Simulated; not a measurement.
# BNH4O at 12 levels of theory: results, times and hardware

BNH4O has 7 atoms, and is taken here as neutral and with spin multiplicity 1. A run at the CCSD(T)/def2-TZVPP level (149 basis functions) needed 6.0 s, on 2 threads of an Intel Xeon 6975P-C (Granite Rapids). Every run below took under ten seconds.

Neighbour distances include: B–O 1.65 Å, B–N 1.31 Å, O–H 0.97 to 0.98 Å, N–H 1.01 Å. Single points, run with an electronic-structure code. Each one ran with 2 threads of an Intel Xeon 6975P-C (Granite Rapids).

| Method | Basis | Energy (hartree) | Correlation energy (hartree) | HOMO–LUMO gap (eV) | Wall time | Notes |
| --- | --- | --- | --- | --- | --- | --- |
| BLYP-D4 | def2-TZVPP (149 functions) | −157.25927 | – | – | 0.65 s |  |
| PBE-D4 | def2-TZVPP (149 functions) | −157.10679 | – | – | 0.60 s |  |
| B97M-V | def2-TZVPP (149 functions) | −157.26873 | – | – | 2.0 s |  |
| r²SCAN-D4 | def2-TZVPP (149 functions) | −157.20703 | – | – | 1.1 s |  |
| HF | STO-3G (19 functions) | −154.23056 | – | – | 0.10 s |  |
| B3LYP-D4 | def2-TZVPP (149 functions) | −157.30839 | – | – | 0.70 s |  |
| PBE0-D4 | def2-TZVPP (149 functions) | −157.11187 | – | 7.10 | 0.75 s |  |
| ωB97M-V | def2-TZVPP (149 functions) | −157.23328 | – | – | 1.9 s |  |
| PBE-QIDH | def2-TZVPP (149 functions) | −157.08759 | – | – | 1.4 s | 3 frozen orbitals |
| MP2 | def2-QZVPP (291 functions) | −157.00124 | −0.61582 | – | 5.0 s | 3 frozen orbitals |
| RPA@PBE | def2-TZVPP (149 functions) | −157.25748 | −0.91163 | – | 1.5 s | 3 frozen orbitals |
| CCSD(T) | def2-TZVPP (149 functions) | −156.99083 | −0.61319 | – | 6.0 s | 3 frozen orbitals |

On like hardware and at like settings, PBE-QIDH/def2-TZVPP took about 0.69 times as long as B97M-V/def2-TZVPP, RPA@PBE/def2-TZVPP about 0.74 times and CCSD(T)/def2-TZVPP about 3.1 times. A ratio under one can come from fewer iterations or a quieter host. No ratio to B97M-V/def2-TZVPP is drawn for B3LYP-D4/def2-TZVPP, PBE0-D4/def2-TZVPP or MP2/def2-QZVPP, because of different settings or a very short run.

The CCSD(T)/def2-TZVPP run was launched with `dft run in.yaml --threads 2 --pin off --events-out ev --progress --plain --max-ram 4352MiB`.

Times are wall-clock times, each measured once on a host shared with other jobs, which makes it rough. The program was a development build of December 2026, and later builds may differ in speed. Unless noted, its times include a search for a lower state from other starts. Results belong to these settings; their convergence is not shown here.
